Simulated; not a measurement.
C2H3N3 at 8 levels of theory: results, times and hardware

C2H3N3 has 8 atoms, and is taken here with a charge of +1 and with spin multiplicity 2. A run at the CCSD(T)/def2-TZVPP level (197 basis functions) needed 3.6 min, on 4 threads of an Arm Neoverse V1. Every run below took under five minutes.

Neighbour distances: N–N 1.34 Å, C–N 1.31 to 1.35 Å, N–H 1.01 Å, C–H 1.08 Å. Single points, computed with an electronic-structure code. Settings: unrestricted. Hardware for each run: 4 threads of an Arm Neoverse V1.

Method     Basis                       Energy (hartree)  Correlation energy (hartree)  Wall time  Notes
PBE-D4     def2-TZVPP (197 functions)  −241.70399        –                             9.0 s
r²SCAN-D4  def2-TZVPP (197 functions)  −241.84367        –                             24 s
B3LYP-D4   def2-TZVPP (197 functions)  −241.97828        –                             11 s
PBE0-D4    def2-TZVPP (197 functions)  −241.70186        –                             8.5 s
ωB97M-V    def2-TZVPP (197 functions)  −241.89662        –                             28 s
B2PLYP     def2-TZVPP (197 functions)  −241.78100        –                             9.5 s      5 frozen orbitals
MP2        def2-QZVPP (375 functions)  −241.48550        −0.90001                      47 s       5 frozen orbitals
CCSD(T)    def2-TZVPP (197 functions)  −241.48496        −0.90989                      3.6 min    5 frozen orbitals

No ratio to PBE-D4/def2-TZVPP is drawn for the higher levels, because of different settings or searches for a lower state.

The CCSD(T)/def2-TZVPP run was launched with:
    dft run in.yaml --threads 4 --pin off --events-out ev --progress --plain --max-ram 10444MiB

Each time is the wall time of a single run on a host shared with other jobs, which makes it rough. The times of the program are those of a development build of December 2026. Unless noted, its times include a search for a lower state from other starts. Results belong to these settings; their convergence is not shown here.
